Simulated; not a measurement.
# Timings for LiNH2S2O: HF and r²SCAN

LiNH2S2O has 7 atoms, and is taken here as neutral and with spin multiplicity 1. A run at the r²SCAN-D4/def2-SVP level (83 basis functions) needed 1.8 s, on 2 threads of an Arm Neoverse V1. Every run below took under ten seconds.

Neighbour distances include: S–S 1.98 Å, N–S 1.48 Å, Li–S 2.85 Å, Li–O 1.78 Å. Single points, run with an electronic-structure code. Each one ran with 2 threads of an Arm Neoverse V1.

| Method | Basis | Energy (hartree) | Wall time | Notes |
| --- | --- | --- | --- | --- |
| r²SCAN-D4 | def2-SVP (83 functions) | −934.63532 | 1.8 s | no search from other starts |
| HF | STO-3G (35 functions) | −922.35546 | 0.18 s |  |

No cost ratio is given, since the runs differ in settings.

The r²SCAN-D4/def2-SVP run was launched with `dft run input.yaml --threads 2 --pin off --max-ram 4350MiB --events-out events.jsonl --progress --plain --runs-dir runs`.

Times are wall-clock times, each measured once on a shared host, where other jobs can slow it. The times of the program are those of a development build of December 2026. Unless noted, its times include a search for a lower state from other starts. Results belong to these settings; their convergence is not shown here.
